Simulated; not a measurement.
# Ga2PN: results and run times by method

The system is a crystal of composition Ga2PN. A run at the HSE06 level (8 atoms, 4×4×4 k mesh) took 3.9 min, on 4 threads of an Arm Neoverse V1. Every run below took under five minutes.

Cell: 8 atoms, space group Cm, edges of 6.064, 6.064 and 6.110 Å, angles of 100.2°, 100.2° and 33.8°, 15.34 Å³ per atom. Single points with forces, stress and bands on a path, computed with an electronic-structure code. Settings: no spin polarisation. Each run used 4 threads of an Arm Neoverse V1.

| Method | Basis | k mesh | Gap (eV) | Pressure (GPa) | Largest force (eV/Å) | Wall time | Notes |
| --- | --- | --- | --- | --- | --- | --- | --- |
| PBE | PAW, 420 eV | 8×8×4 | 0.30 | 3.8 | 0.077 | 21 s |  |
| r²SCAN | PAW, 500 eV | 8×8×4 | 0.64 | 0.0 | 0.004 | 34 s |  |
| HSE06 | PAW, 420 eV | 4×4×4 | 1.17 | 0.4 | 0.107 | 3.9 min |  |
| PBE0 | PAW, 420 eV | 4×4×4 | 1.84 | 0.2 | 0.094 | 4.1 min | also fields on a grid |

No ratio to PBE is drawn for r²SCAN, HSE06 or PBE0, since the runs differ in settings.

Starting cell: 8 atoms, space group Cm, edges of 3.518, 6.094 and 6.094 Å, angles of 99.6°, 90° and 106.8°, 15.40 Å³ per atom. Relaxations of cell and atoms, run with an electronic-structure code. Settings: a 6×6×4 k mesh; no spin polarisation.

| Method | Basis | Relaxed volume (Å³/atom) | Gap (eV) | Wall time | Hardware |
| --- | --- | --- | --- | --- | --- |
| PBE | PAW (an earlier set), 420 eV | 15.84 | 0.17 | 29 s | 4 threads, Intel Xeon Platinum 8488C (Sapphire Rapids) |
| r²SCAN | PAW (an earlier set), 500 eV | 15.34 | 0.64 | 29 s | 4 threads, AMD EPYC 9R45 (Zen 5) |

No cost ratio is given, since the runs differ in hardware and settings.

The HSE06 run was launched with `dft run input.yaml --threads 4 --pin off --max-ram 6451MiB --backend cpu --events-out ev --progress --plain --runs-dir out`.

Times are wall-clock times, each measured once on a host shared with other jobs, which makes it rough. The times of the program are those of a development build of December 2026. Gaps are read on the k mesh, which can miss the band edges. Results belong to these settings; their convergence is not shown here.
